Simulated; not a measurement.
# Timings for C4H10S2: r²SCAN, CCSD(T) and more

C4H10S2 (SMILES CCC(S)CS) has 16 atoms, and is taken here as neutral and with spin multiplicity 1. A run at the CCSD(T)/def2-SVP level (142 basis functions) needed 23 s, on 4 threads of an Arm Neoverse V1. Every run below took under a minute.

Neighbour distances: C–S 1.83 to 1.85 Å, C–C 1.53 Å, S–H 1.35 Å, C–H 1.10 to 1.11 Å. Single points, computed with an electronic-structure code. Each one ran with 4 threads of an Arm Neoverse V1.

| Method | Basis | Energy (hartree) | Correlation energy (hartree) | Wall time | Notes |
| --- | --- | --- | --- | --- | --- |
| MP2 | def2-TZVPP (348 functions) | −953.49826 | −1.06500 | 9.3 s | 14 frozen orbitals |
| CCSD(T) | def2-SVP (142 functions) | −952.94646 | −0.95872 | 23 s | 14 frozen orbitals |

No cost ratio is given, since the runs differ in settings.

Another geometry was used too. Neighbour distances: C–S 1.82 to 1.84 Å, C–C 1.52 to 1.53 Å, S–H 1.33 Å, C–H 1.09 Å. Single point, computed with an electronic-structure code. Settings: def2-SVP (142 functions); no search from other starts. r²SCAN-D4 took 2.0 s on 4 threads of an Arm Neoverse V1. Result: energy −954.31179 hartree.

The CCSD(T)/def2-SVP run was launched with `dft run input.yaml --threads 4 --pin off --max-ram 8700MiB --events-out events.jsonl --progress --plain --runs-dir runs`.

Each time is the wall time of a single run on a host shared with other jobs, which makes it rough. The times of the program are those of a development build of December 2026. Unless noted, its times include a search for a lower state from other starts. Results belong to these settings; their convergence is not shown here.
